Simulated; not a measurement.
# B4P4 at 4 levels of theory: results, times and hardware

B4P4 has 8 atoms, and is taken here as neutral and with spin multiplicity 1. A run at the CCSD(T)/def2-SVPD level (176 basis functions) finished in 61 s, on 4 threads of an Arm Neoverse N1, building on an earlier run. Every run below took under five minutes.

Neighbour distances: B–P 1.81 to 1.88 Å, B–B 1.87 to 1.98 Å. Single points, run with an electronic-structure code. Settings: no search from other starts. Each one ran with 4 threads of an Arm Neoverse N1.
- PBE-D4 (def2-TZVPD, 320 functions; started from an earlier run): 10 s; energy −1464.12100 hartree, HOMO–LUMO gap 0.38 eV
- CAM-B3LYP-D4 (def2-TZVPD, 320 functions; started from an earlier run): 77 s; energy −1464.78318 hartree, HOMO–LUMO gap 3.74 eV
- PBE0-D4 (def2-TZVPD, 320 functions): 18 s; energy −1464.22671 hartree, HOMO–LUMO gap 1.80 eV
- CCSD(T) (def2-SVPD, 176 functions; 24 frozen orbitals; started from an earlier run): 61 s; energy −1462.03855 hartree, correlation energy −0.94313 hartree

No ratio to PBE-D4/def2-TZVPD is drawn for CAM-B3LYP-D4/def2-TZVPD, PBE0-D4/def2-TZVPD or CCSD(T)/def2-SVPD, because of different settings or a start from an earlier run.

The CCSD(T)/def2-SVPD run was launched with `dft run in.yaml --threads 4 --pin off --events-out ev --progress --plain --max-ram 4787MiB`.

Times are wall-clock times, each measured once on a host shared with other jobs, which makes it rough. The times of the program are those of a development build of December 2026. The results hold for the settings shown, and need not be converged.
